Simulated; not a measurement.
# GaBNH7O at 2 levels of theory: results, times and hardware

GaBNH7O has 11 atoms, and is taken here as neutral and with spin multiplicity 3, which need not be its ground state. A run at the PBE0/def2-TZVPD level (231 basis functions) took 28 s, on 2 threads of an Intel Xeon at 2.7 GHz.

Neighbour distances include: Ga–O 2.01 Å, Ga–N 2.03 Å, B–O 1.57 Å, B–N 1.60 Å. Single point, run with an electronic-structure code. Settings: def2-TZVPD (231 functions); unrestricted. PBE0 took 28 s on 2 threads of an Intel Xeon at 2.7 GHz. Result: energy −2083.37720 hartree.

Another geometry was used too. Neighbour distances include: Ga–O 1.88 Å, Ga–N 2.03 Å, B–O 1.58 Å, B–N 1.59 Å. Single point, run with an electronic-structure code. Settings: def2-SVP (109 functions); unrestricted; no search from other starts. r²SCAN-D4 took 3.3 s on 2 threads of an Intel Xeon at 2.7 GHz. Result: energy −2083.29484 hartree.

The PBE0/def2-TZVPD run was launched with `dft run input.yaml --threads 2 --pin off --max-ram 4350MiB --events-out events.jsonl --progress --plain --runs-dir runs`.

Each time is the wall time of a single run on a host shared with other jobs, which makes it rough. The times of the program are those of a development build of December 2026. Unless noted, its times include a search for a lower state from other starts. The results hold for the settings shown, and need not be converged.
